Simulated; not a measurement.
What HF and r²SCAN cost for CH2FNaS

CH2FNaS (SMILES F[S+]1[CH2][Na-]1) has 6 atoms, and is taken here as neutral and with spin multiplicity 1. A run at the r²SCAN-D4/def2-SVP level (71 basis functions) finished in 3.3 s, on 2 threads of an AMD EPYC (Zen 3).

Neighbour distances include: Na–S 2.63 Å, S–F 1.77 Å, C–S 1.70 Å, Na–C 2.40 Å. Single points, computed with an electronic-structure code. Each one ran with 2 threads of an AMD EPYC (Zen 3).

Method     Basis                    Energy (hartree)  Wall time  Notes
r²SCAN-D4  def2-SVP (71 functions)  −699.18093        3.3 s      no search from other starts
HF         STO-3G (30 functions)    −689.52766        0.57 s

No ratio is drawn from the two times, since the runs differ in settings.

The r²SCAN-D4/def2-SVP run was launched with:
    dft run input.yaml --threads 2 --pin off --max-ram 4350MiB --events-out events.jsonl --progress --plain --runs-dir runs

Each time is the wall time of a single run on a host shared with other jobs, which makes it rough. The program was a development build of December 2026, and later builds may differ in speed. Unless noted, its times include a search for a lower state from other starts. Results belong to these settings; their convergence is not shown here.
